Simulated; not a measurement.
VO2Cl2: results and run times by method

VO2Cl2 has 5 atoms, and is taken here with a charge of −1 and with spin multiplicity 1. A run at the CCSD(T)/def2-SVPD level (134 basis functions) needed 37 s, on 4 threads of an Arm Neoverse V1, building on an earlier run. Every run below took under a minute.

Neighbour distances: V–Cl 2.28 Å, V–O 1.61 Å. Single points, run with an electronic-structure code. Settings: no search from other starts; started from an earlier run. Each run used 4 threads of an Arm Neoverse V1.

Method      Basis                       Energy (hartree)  Correlation energy (hartree)  HOMO–LUMO gap (eV)  Wall time  Notes
PBE-D4      def2-TZVPD (220 functions)  −2014.55841       –                             3.11                3.6 s      also forces
r²SCAN-D4   def2-TZVPD (220 functions)  −2015.12975       –                             3.45                6.5 s
HF          def2-TZVPD (220 functions)  −2011.82279       –                             12.13               3.6 s
HSE06-D4    def2-TZVPD (220 functions)  −2014.54676       –                             4.75                4.8 s
PBE0-D4     def2-TZVPD (220 functions)  −2014.57624       –                             5.53                4.8 s
r²SCANh-D4  def2-TZVPD (220 functions)  −2015.08075       –                             4.38                8.5 s
PBE-QIDH    def2-TZVPD (220 functions)  −2014.27041       –                             –                   8.5 s      17 frozen orbitals
MP2         def2-TZVPD (220 functions)  −2013.33140       −1.50859                      –                   6.0 s      17 frozen orbitals
RPA@PBE     def2-TZVPD (220 functions)  −2013.81319       −2.10552                      –                   6.5 s      17 frozen orbitals
CCSD(T)     def2-SVPD (134 functions)   −2012.44995       −1.23810                      –                   37 s       17 frozen orbitals

No ratio to PBE-D4/def2-TZVPD is drawn for the higher levels, since the runs differ in settings.

The CCSD(T)/def2-SVPD run was launched with:
    dft run in.yaml --threads 4 --pin off --events-out ev --progress --plain --max-ram 3916MiB

Times are wall-clock times, each measured once on a shared host, where other jobs can slow it. The times of the program are those of a development build of December 2026. The results hold for the settings shown, and need not be converged.
